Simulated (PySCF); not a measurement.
# C6H8BNO2 at 2 levels of theory: results, times and hardware

C6H8BNO2 (SMILES Nc1ccc(B(O)O)cc1) has 18 atoms, and is taken here as neutral and with spin multiplicity 1. An NMR calculation at the PBE0/pcSseg-1 level (210 basis functions) took 90 s in PySCF, on 1 thread of an Intel Xeon at 2.5 GHz. Every run below took under five minutes.

Neighbour distances include: C–N 1.38 Å, B–O 1.37 Å, C–C 1.39 to 1.41 Å, B–C 1.55 Å. NMR calculations, computed with PySCF 2.14.0 (with in-house routines). Settings: pcSseg-1 (210 functions); density fitting.

| Method | Mean C shielding (ppm) | Mean H shielding (ppm) | HOMO–LUMO gap (eV) | Wall time | Hardware | Notes |
| --- | --- | --- | --- | --- | --- | --- |
| B97-2 | 54.5 | 26.37 | 5.43 | 27 s | 1 thread, Intel Xeon 6975P-C (Granite Rapids) |  |
| PBE0 | 52.2 | 25.55 | 5.63 | 90 s | 1 thread, Intel Xeon at 2.5 GHz | continuum solvent, water |

No ratio is drawn from the two times, since the runs differ in hardware and settings.

Times are wall-clock times, each measured once on a shared host, where other jobs can slow it. Results belong to these settings; their convergence is not shown here.
